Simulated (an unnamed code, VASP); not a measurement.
The cost of calculations on BBi

The system is a crystal of composition BBi. A run at the G₀W₀@PBE level (2 atoms, 6×6×6 k mesh) needed 23 s in the unnamed code, on one NVIDIA H100 GPU and 2 threads of an AMD EPYC 7R13 (Zen 3).

Cell: 2 atoms, space group F-43m, edges of 3.882 Å, angles of 60°, 20.68 Å³ per atom. Single points, run with the unnamed code. Settings: a 6×6×6 k mesh; no spin polarisation.

Method      Basis        Gap (eV)  Pressure (GPa)  Wall time  Hardware                                                 Notes
PBE         PAW, 420 eV  0.29      1.2             0.80 s     4 threads, Arm Neoverse N1                               also forces and stress
r²SCAN      PAW, 500 eV  0.39      −0.1            1.7 s      2 threads, Arm Neoverse V1                               also forces and stress
HSE06       PAW, 420 eV  0.91      −1.8            3.5 min    4 threads, Intel Xeon at 2.5 GHz (Skylake/Cascade Lake)  also forces, stress and bands on a path
PBE0        PAW, 420 eV  1.52      −2.0            44 s       2 threads, Arm Neoverse V2                               also forces, stress and bands on a path
G₀W₀@HSE06  PAW, 420 eV  0.87      –               38 s       1 × NVIDIA H100 + 2 threads, AMD EPYC 7R13 (Zen 3)       226 empty bands; screening to 180 eV; contour deformation
G₀W₀@PBE    PAW, 420 eV  0.50      –               23 s       1 × NVIDIA H100 + 2 threads, AMD EPYC 7R13 (Zen 3)       440 empty bands; screening to 260 eV; contour deformation
G₀W₀@PBE0   PAW, 420 eV  1.02      –               25 s       1 × NVIDIA H100 + 2 threads, AMD EPYC 7R13 (Zen 3)       226 empty bands; screening to 180 eV; contour deformation

No ratio to PBE is drawn for the higher levels, since the runs differ in hardware and settings. The gap is 0.62 eV wider with HSE06 than with PBE. The 0.87 eV of G₀W₀@HSE06 is a quasiparticle gap; its starting point has 0.91 eV.

The cell is the same as above. Single points, computed with VASP 6.6.1. Settings: a 6×6×6 k mesh; no spin polarisation.

Method    Basis                        Gap (eV)  Pressure (GPa)  Notes
PBEsol    PAW (B, Bi_d), 520 eV        0.30      −1.7
r²SCAN    PAW (B, Bi_d), 520 eV        0.40      −0.2
PBE0      PAW (B, Bi_d), 520 eV        1.54      −2.1
G₀W₀@PBE  PAW (B_GW, Bi_d_GW), 500 eV  0.70      –               103 bands; screening to 100 eV; PRECFOCK = Fast

From PBEsol to PBE0 the gap goes from 0.30 to 1.54 eV. The 0.70 eV of G₀W₀@PBE is a quasiparticle gap; its starting point has 0.28 eV.

The starting cell is the same as above. Relaxation of cell and atoms, computed with the unnamed code. Settings: plane waves to 420 eV with PAW; a 6×6×6 k mesh; no spin polarisation. HSE06 took 57 s on 2 threads of an Arm Neoverse V2. Result: relaxed volume 20.25 Å³/atom, gap 1.03 eV.

Starting cell: 2 atoms, space group F-43m, edges of 3.903 Å, angles of 60°, 21.03 Å³ per atom. Relaxations of cell and atoms, computed with VASP 6.6.1. Settings: plane waves to 600 eV with PAW (B, Bi_d); an 8×8×8 k mesh; no spin polarisation. Each run used 1 MPI rank on an Intel Xeon Platinum 8259CL (Cascade Lake).

Method  Relaxed volume (Å³/atom)  Gap (eV)
PBEsol  20.29                     0.45
r²SCAN  20.67                     0.40

The cell relaxes to 20.67 Å³ per atom with r²SCAN, against 20.29 with PBEsol.

Each step of the r²SCAN (VASP, relaxation) run was launched with:
    mpirun -np 1 vasp_std > vasp.out

Times are wall-clock times, each measured once on a host shared with other jobs, which makes it rough. Other jobs may have used the GPU too. The times of the unnamed code are those of a development build of December 2026. Gaps are read on the k mesh, which can miss the band edges. The results hold for the settings shown, and need not be converged.
